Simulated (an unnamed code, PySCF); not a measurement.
What CCSD(T) cost for C2H4BCl

C2H4BCl (SMILES BC(=C)Cl) has 8 atoms, and is taken here as neutral and with spin multiplicity 1. A run at the CCSD(T)/def2-TZVPP level (191 basis functions) needed 50 s in the unnamed code, on 2 threads of an Arm Neoverse V1.

Neighbour distances include: C–Cl 1.74 Å, C–C 1.34 Å, B–C 1.54 Å, C–H 1.08 Å. Single points, computed with the unnamed code. Each run used 2 threads of an Arm Neoverse V1.

Method     Basis                       Energy (hartree)  Correlation energy (hartree)  HOMO–LUMO gap (eV)  Dipole (D)  Wall time  Notes
LDA        def2-TZVPP (191 functions)  −561.15258        –                             3.21                –           1.3 s
BLYP-D4    def2-TZVPP (191 functions)  −563.63391        –                             3.30                –           2.3 s
B97M-V     def2-TZVPP (191 functions)  −563.56770        –                             3.80                –           10 s
r²SCAN-D4  def2-TZVPP (191 functions)  −563.57540        –                             3.76                1.75        5.0 s      also forces
HSE06-D4   def2-TZVPP (191 functions)  −563.37550        –                             4.61                –           2.9 s
PBE0-D4    def2-TZVPP (191 functions)  −563.39020        –                             5.40                –           2.8 s
ωB97X-V    def2-TZVPP (191 functions)  −563.57576        –                             9.87                –           8.0 s
PBE-QIDH   def2-TZVPP (191 functions)  −563.28411        –                             –                   –           5.5 s      8 frozen orbitals
MP2        def2-QZVPP (361 functions)  −562.93101        −0.65403                      –                   –           19 s       8 frozen orbitals
RPA@PBE    def2-TZVPP (191 functions)  −563.25097        −1.03258                      –                   –           4.7 s      8 frozen orbitals
CCSD(T)    def2-TZVPP (191 functions)  −562.93987        −0.68028                      –                   –           50 s       8 frozen orbitals

With matching settings and hardware, PBE-QIDH/def2-TZVPP took about 4.2 times as long as LDA/def2-TZVPP, RPA@PBE/def2-TZVPP about 3.6 times and CCSD(T)/def2-TZVPP about 38 times. No ratio to LDA/def2-TZVPP is drawn for r²SCAN-D4/def2-TZVPP or MP2/def2-QZVPP, since the runs differ in settings.

Another geometry was used too. Neighbour distances include: C–Cl 1.79 Å, C–C 1.32 Å, B–C 1.54 Å, C–H 1.09 Å. NMR calculations, run with PySCF 2.14.0 (with in-house routines). Settings: pcSseg-2 (207 functions); density fitting. Hardware for each run: 1 thread of an Arm Neoverse V1.

Method  Mean C shielding (ppm)  Mean H shielding (ppm)  HOMO–LUMO gap (eV)
PBE     39.8                    25.54                   4.12
PBE0    42.9                    25.59                   6.30

The CCSD(T)/def2-TZVPP run was launched with:
    dft run in.yaml --threads 2 --pin off --events-out ev --progress --plain --max-ram 4352MiB

Times are wall-clock times, each measured once on a host shared with other jobs, which makes it rough. The unnamed code was a development build of December 2026, and later builds may differ in speed. Unless noted, its times include a search for a lower state from other starts. The results hold for the settings shown, and need not be converged.
